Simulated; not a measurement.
# Timings for BaS: B2PLYP and MP2

BaS has 2 atoms, and is taken here with a charge of −1 and with spin multiplicity 2. A run at the MP2/def2-TZVP level (77 basis functions) finished in 6.3 s, on 1 thread of an Arm Neoverse V2. Every run below took under ten seconds.

Neighbour distances: Ba–S 2.51 Å. Single points, computed with an electronic-structure code. Settings: unrestricted; core potential. Each run used 1 thread of an Arm Neoverse V2.

| Method | Basis | Energy (hartree) | Correlation energy (hartree) | Wall time | Notes |
| --- | --- | --- | --- | --- | --- |
| B2PLYP | def2-SVP (48 functions) | −423.33473 | – | 2.4 s | 5 frozen orbitals; density fitting |
| MP2 | def2-TZVP (77 functions) | −423.04701 | −0.34380 | 6.3 s | 5 frozen orbitals |

No ratio is drawn from the two times, since the runs differ in settings.

The MP2/def2-TZVP run was launched with `dft run molecule.yaml --threads 1 --pin off --max-ram 3480MiB --events-out events.jsonl --progress --plain --runs-dir runs`.

Each time is the wall time of a single run on a shared host, where other jobs can slow it. The times of the program are those of a development build of December 2026. Unless noted, its times include a search for a lower state from other starts. The results hold for the settings shown, and need not be converged.
